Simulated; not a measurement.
# How long does MP2 take for SiN2H2?

SiN2H2 has 5 atoms, and is taken here as neutral and with spin multiplicity 1. A geometry optimisation at the MP2/cc-pV(T+d)Z level (127 basis functions) needed 30 s, on 4 threads of an AMD EPYC 7R43 (Zen 3). Every run below took under a minute.

Neighbour distances at the start: Si–N 1.62 to 1.68 Å, N–H 1.02 to 1.04 Å. Geometry optimisations, run with an electronic-structure code. Settings: cc-pV(T+d)Z (127 functions).

| Method | Energy (hartree) | Correlation energy (hartree) | Dipole (D) | Wall time | Hardware | Notes |
| --- | --- | --- | --- | --- | --- | --- |
| r²SCAN | −400.07646 | – | 6.39 | 15 s | 4 threads, Intel Xeon Platinum 8259CL (Cascade Lake) |  |
| B3LYP | −400.18079 | – | 6.44 | 14 s | 4 threads, Intel Xeon Platinum 8259CL (Cascade Lake) |  |
| PBE0 | −399.90539 | – | 6.55 | 9.9 s | 4 threads, Intel Xeon Platinum 8259CL (Cascade Lake) |  |
| B2PLYP | −399.97033 | – | – | 30 s | 4 threads, AMD EPYC 7R43 (Zen 3) | 7 frozen orbitals |
| MP2 | −399.48391 | −0.56273 | – | 30 s | 4 threads, AMD EPYC 7R43 (Zen 3) | 7 frozen orbitals |

No ratio to r²SCAN is drawn for the higher levels, because of different hardware or possibly different numbers of steps.

The MP2 run was launched with `dft run input.yaml --threads 4 --pin off --max-ram 8192MiB --backend cpu --events-out ev --progress --plain --runs-dir out`.

Each time is the wall time of a single run on a host shared with other jobs, which makes it rough. The program was a development build of December 2026, and later builds may differ in speed. Unless noted, its times include a search for a lower state from other starts. Results belong to these settings; their convergence is not shown here.
